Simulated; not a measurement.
# AlSiNH: results and run times by method

AlSiNH has 4 atoms, and is taken here as neutral and with spin multiplicity 2. A run at the CCSDT(Q)/cc-pVDZ level (55 basis functions) took 3.1 min, on 1 thread of an AMD EPYC 7B13 (Zen 3). Every run below took under five minutes.

Neighbour distances: Al–Si 2.36 Å, Al–N 1.73 Å, N–H 1.01 Å. Single points, run with an electronic-structure code. Each one ran with 1 thread of an AMD EPYC 7B13 (Zen 3).

| Method | Basis | Energy (hartree) | Correlation energy (hartree) | Dipole (D) | Wall time | Notes |
| --- | --- | --- | --- | --- | --- | --- |
| PBE | cc-pVDZ (55 functions) | −586.81274 | – | – | 8.5 s | unrestricted |
| r²SCAN | cc-pVDZ (55 functions) | −587.06990 | – | 1.15 | 24 s | unrestricted; also forces |
| HF | cc-pVDZ (55 functions) | −585.79012 | – | – | 4.2 s | unrestricted |
| B3LYP | cc-pVDZ (55 functions) | −587.19043 | – | – | 10 s | unrestricted |
| r²SCANh | cc-pVDZ (55 functions) | −587.06073 | – | – | 22 s | unrestricted |
| ωB97X-V | cc-pVDZ (55 functions) | −587.02293 | – | – | 21 s | unrestricted |
| B2PLYP | cc-pVDZ (55 functions) | −586.84684 | – | – | 15 s | 11 frozen orbitals; unrestricted |
| RPA@PBE | cc-pVDZ (55 functions) | −586.24148 | −0.52148 | – | 11 s | 11 frozen orbitals; unrestricted |
| MRCISD+Q(9,9) | cc-pVDZ (55 functions) | −586.09355 | – | – | 27 s | frozen core; restricted open-shell |
| BCCD(T) | cc-pVDZ (55 functions) | −586.09726 | −0.35060 | – | 23 s | 11 frozen orbitals; restricted open-shell |
| CCSDT | STO-3G (24 functions) | −578.89037 | −0.17727 | – | 9.5 s | 11 frozen orbitals; restricted open-shell; also forces |
| CCSDT(Q) | cc-pVDZ (55 functions) | −586.10323 | −0.35657 | – | 3.1 min | 11 frozen orbitals; restricted open-shell |

No ratio to PBE/cc-pVDZ is drawn for the higher levels, because of different settings or searches for a lower state. ⟨S²⟩ of the unrestricted determinant reaches 1.74, against 0.75 for a pure spin state. The T1 diagnostic reaches 0.076, so coupled cluster is less dependable here than usual.

The CCSDT(Q)/cc-pVDZ run was launched with `dft run in.yaml --threads 1 --pin off --events-out ev --progress --plain --max-ram 2393MiB`.

Times are wall-clock times, each measured once on a shared host, where other jobs can slow it. The program was a development build of December 2026, and later builds may differ in speed. Unless noted, its times include a search for a lower state from other starts. The results hold for the settings shown, and need not be converged.
